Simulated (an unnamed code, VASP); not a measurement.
The cost of calculations on In7Al3N10

The system is an interface cell of composition In7Al3N10. A run at the HSE06 level (20 atoms, 4×4×1 k mesh) took 29 min in VASP, on one NVIDIA H100 GPU and 4 MPI ranks on an AMD EPYC 7R13 (Zen 3).

Cell: 20 atoms, edges of 3.114, 3.114 and 29.330 Å, angles of 90°, 90° and 120°. Single points with forces and stress, run with VASP 6.6.1. Settings: no spin polarisation.

Method  Basis                      k mesh  Gap (eV)  Largest force (eV/Å)  Wall time  Hardware                                              Notes
PBEsol  PAW (Al, In_d, N), 520 eV  6×6×1   0.03      0.028                 6.4 min    1 MPI rank, Intel Xeon
r²SCAN  PAW (Al, In_d, N), 580 eV  4×4×1   none      0.258                 18 min     1 MPI rank, Intel Xeon
HSE06   PAW (Al, In_d, N), 520 eV  4×4×1   none      0.254                 29 min     1 × NVIDIA H100 + 4 MPI ranks, AMD EPYC 7R13 (Zen 3)  PRECFOCK = Fast

No ratio to PBEsol is drawn for r²SCAN or HSE06, since the runs differ in hardware or settings. The times of r²SCAN and HSE06 include a first step with PBE, which took 3.4 min and 85 s. A busy host probably lengthened the run of HSE06.

The cell is the same as above. Single points with forces, populations and analysis of states, run with the unnamed code. Settings: a 4×4×1 k mesh; no spin polarisation. Each run used one NVIDIA H100 GPU and 2 threads of an AMD EPYC 7R13 (Zen 3).

Method  Basis        Gap (eV)  Largest force (eV/Å)
r²SCAN  PAW, 500 eV  none      0.236
HSE06   PAW, 420 eV  none      0.265

Each step of the HSE06 (VASP) run was launched with:
    mpirun -np 4 vasp_std > vasp.out

Times are wall-clock times, each measured once on a shared host, where other jobs can slow it. Other jobs may have used the GPU too. The unnamed code was a development build of December 2026. Gaps lie between the cell's highest filled and lowest empty level on the k mesh. The 4×4×1 mesh is coarse, and a denser one would cost more. Results belong to these settings; their convergence is not shown here.
